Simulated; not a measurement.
# Timings for C4H6BrFSi: HF and r²SCAN

C4H6BrFSi (SMILES FC1C=C(Br)[SiH2]C1) has 13 atoms, and is taken here as neutral and with spin multiplicity 1. A run at the r²SCAN-D4/def2-SVP level (150 basis functions) took 2.4 s, on 4 threads of an Arm Neoverse V1. Every run below took under ten seconds.

Neighbour distances include: C–Br 1.90 Å, Si–C 1.89 to 1.91 Å, C–F 1.39 Å, C–C 1.33 to 1.53 Å. Single points, computed with an electronic-structure code. Each one ran with 4 threads of an Arm Neoverse V1.

| Method | Basis | Energy (hartree) | Wall time | Notes |
| --- | --- | --- | --- | --- |
| r²SCAN-D4 | def2-SVP (150 functions) | −3118.74288 | 2.4 s | no search from other starts |
| HF | STO-3G (58 functions) | −3081.42851 | 0.26 s |  |

No ratio is drawn from the two times, since the runs differ in settings.

The r²SCAN-D4/def2-SVP run was launched with `dft run input.yaml --threads 4 --pin off --max-ram 7830MiB --events-out events.jsonl --progress --plain --runs-dir runs`.

Each time is the wall time of a single run on a host shared with other jobs, which makes it rough. The program was a development build of December 2026, and later builds may differ in speed. Unless noted, its times include a search for a lower state from other starts. The results hold for the settings shown, and need not be converged.
